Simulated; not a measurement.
How long does PBE0 take for CH2Cl3In?

CH2Cl3In (SMILES Cl[CH2][In]([Cl])[Cl]) has 7 atoms, and is taken here as neutral and with spin multiplicity 3, which need not be its ground state. A run at the PBE0/def2-TZVPD level (249 basis functions) finished in 22 s, on 2 threads of an Intel Xeon 6975P-C (Granite Rapids). Every run below took under a minute.

Neighbour distances: In–Cl 2.35 Å, In–C 2.16 Å, C–Cl 1.80 Å, C–H 1.10 Å. Single point, computed with an electronic-structure code. Settings: def2-TZVPD (249 functions); unrestricted; core potential. PBE0 took 22 s on 2 threads of an Intel Xeon 6975P-C (Granite Rapids). Result: energy −1609.54994 hartree.

Another geometry was used too. Neighbour distances: In–Cl 2.31 Å, In–C 2.26 Å, C–Cl 1.76 Å, C–H 1.09 Å. Single point, run with an electronic-structure code. Settings: def2-SVP (104 functions); unrestricted; no search from other starts; core potential. r²SCAN-D4 took 2.1 s on 2 threads of an Intel Xeon 6975P-C (Granite Rapids). Result: energy −1609.49932 hartree.

The PBE0/def2-TZVPD run was launched with:
    dft run input.yaml --threads 2 --pin off --max-ram 4350MiB --events-out events.jsonl --progress --plain --runs-dir runs

Each time is the wall time of a single run on a shared host, where other jobs can slow it. The times of the program are those of a development build of December 2026. Unless noted, its times include a search for a lower state from other starts. The results hold for the settings shown, and need not be converged.
